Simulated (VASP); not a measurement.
# The cost of calculations on AgZn

The system is a crystal of composition AgZn. A relaxation of cell and atoms at the r²SCAN level (4 atoms, 6×6×3 k mesh) took 19 min in VASP, with 1 MPI rank on an AMD EPYC (Zen 5).

Starting cell: 4 atoms, space group P6_3/mmc, edges of 3.630, 3.630 and 5.808 Å, angles of 90°, 90° and 120°, 16.57 Å³ per atom. Relaxations of cell and atoms, computed with VASP 6.6.1. Settings: no spin polarisation.

| Method | Basis | k mesh | Relaxed volume (Å³/atom) | Gap (eV) | Wall time | Hardware |
| --- | --- | --- | --- | --- | --- | --- |
| LDA | PAW (Ag, Zn), 500 eV | 7×7×4 | 17.00 | none | 78 s | 1 MPI rank, Intel Xeon |
| r²SCAN | PAW (Ag, Zn), 550 eV | 6×6×3 | 18.10 | none | 19 min | 1 MPI rank, AMD EPYC (Zen 5) |

No ratio is drawn from the two times, since the runs differ in hardware and settings. The time of r²SCAN includes a first relaxation with PBE, which took 3.6 min.

Each step of the r²SCAN run was launched with `mpirun -np 1 vasp_std > vasp.out`.

Each time is the wall time of a single run on a shared host, where other jobs can slow it. Results belong to these settings; their convergence is not shown here.
